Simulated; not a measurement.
# CH4BBrO: results and run times by method

CH4BBrO has 8 atoms, and is taken here as neutral and with spin multiplicity 1. A run at the CCSD(T)/def2-TZVPP level (197 basis functions) needed 1.7 min, on 2 threads of an Arm Neoverse V2.

Neighbour distances include: C–Br 2.26 Å, B–Br 2.18 Å, C–O 1.32 Å, B–C 1.55 Å. Single points, computed with an electronic-structure code. Each one ran with 2 threads of an Arm Neoverse V2.

| Method | Basis | Energy (hartree) | Correlation energy (hartree) | HOMO–LUMO gap (eV) | Dipole (D) | Wall time | Notes |
| --- | --- | --- | --- | --- | --- | --- | --- |
| LDA | def2-TZVPP (197 functions) | −2710.02550 | – | 3.92 | – | 1.2 s |  |
| revPBE-D4 | def2-TZVPP (197 functions) | −2714.53888 | – | 4.10 | – | 2.1 s |  |
| B97M-V | def2-TZVPP (197 functions) | −2714.30517 | – | 4.69 | – | 11 s |  |
| r²SCAN-D4 | def2-TZVPP (197 functions) | −2714.69102 | – | 4.56 | 3.88 | 5.5 s | also forces |
| HSE06-D4 | def2-TZVPP (197 functions) | −2714.32081 | – | 5.52 | – | 3.2 s |  |
| PBE0-D4 | def2-TZVPP (197 functions) | −2714.32406 | – | 6.30 | – | 3.0 s |  |
| r²SCAN0-D4 | def2-TZVPP (197 functions) | −2714.67124 | – | 6.63 | – | 5.5 s |  |
| PBE-QIDH | def2-TZVPP (197 functions) | −2713.98740 | – | – | – | 6.0 s | 12 frozen orbitals |
| MP2 | def2-QZVPP (380 functions) | −2713.39729 | −1.14907 | – | – | 20 s | 12 frozen orbitals |
| RPA@PBE | def2-TZVPP (197 functions) | −2713.40044 | −1.26088 | – | – | 4.7 s | 12 frozen orbitals |
| CCSD(T) | def2-TZVPP (197 functions) | −2713.04459 | −0.85223 | – | – | 1.7 min | 12 frozen orbitals |

At the same numerical settings on the same kind of machine, PBE-QIDH/def2-TZVPP took about 4.8 times as long as LDA/def2-TZVPP, RPA@PBE/def2-TZVPP about 3.8 times and CCSD(T)/def2-TZVPP about 82 times. No ratio to LDA/def2-TZVPP is drawn for r²SCAN-D4/def2-TZVPP or MP2/def2-QZVPP, since the runs differ in settings.

The CCSD(T)/def2-TZVPP run was launched with `dft run in.yaml --threads 2 --pin off --events-out ev --progress --plain --max-ram 4352MiB`.

Each time is the wall time of a single run on a host shared with other jobs, which makes it rough. The program was a development build of December 2026, and later builds may differ in speed. Unless noted, its times include a search for a lower state from other starts. The results hold for the settings shown, and need not be converged.
